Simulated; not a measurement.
# Timings for Sr3: PBE, PBE0 and more

Sr3 has 3 atoms, and is taken here as neutral and with spin multiplicity 3, which need not be its ground state. A run at the PBE0/def2-TZVP level (99 basis functions) needed 15 s, on 4 threads of an Arm Neoverse V2. Every run below took under a minute.

Neighbour distances: Sr–Sr 4.32 Å. Single points, run with an electronic-structure code. Settings: def2-TZVP (99 functions); unrestricted; no search from other starts; core potential. Hardware for each run: 4 threads of an Arm Neoverse V2.
- PBE (started from an earlier run): 15 s; energy −92.04068 hartree
- r²SCAN (started from an earlier run): 14 s; energy −92.06367 hartree
- PBE0: 15 s; energy −92.02005 hartree

No ratio to PBE is drawn for r²SCAN or PBE0, because of different settings or a start from an earlier run. ⟨S²⟩ of the unrestricted determinant reaches 2.20, against 2.00 for a pure spin state.

The PBE0 run was launched with `dft run in.yaml --threads 4 --pin off --events-out ev --progress --plain --max-ram 3916MiB`.

Each time is the wall time of a single run on a host shared with other jobs, which makes it rough. The times of the program are those of a development build of December 2026. The results hold for the settings shown, and need not be converged.
